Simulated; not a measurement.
CF2InNO: results and run times by method

CF2InNO has 6 atoms, and is taken here with a charge of +1 and with spin multiplicity 2. A run at the ωB97X/def2-mTZVP level (136 basis functions) took 20 s, on 4 threads of an Arm Neoverse V1. Every run below took under a minute.

Neighbour distances: In–F 1.92 Å, In–N 1.99 Å, C–O 1.16 Å, C–N 1.21 Å. Single points, run with an electronic-structure code. Settings: unrestricted; core potential. Hardware for each run: 4 threads of an Arm Neoverse V1.

Method  Basis                       Energy (hartree)  Wall time  Notes
PBEsol  def2-SVP (96 functions)     −555.50407        2.4 s      no search from other starts; also forces
ωB97X   def2-mTZVP (136 functions)  −557.64169        20 s

No ratio is drawn from the two times, since the runs differ in settings.

The ωB97X/def2-mTZVP run was launched with:
    dft run in.yaml --threads 4 --pin off --events-out ev --progress --plain --max-ram 10444MiB

Times are wall-clock times, each measured once on a shared host, where other jobs can slow it. The program was a development build of December 2026, and later builds may differ in speed. Unless noted, its times include a search for a lower state from other starts. The results hold for the settings shown, and need not be converged.
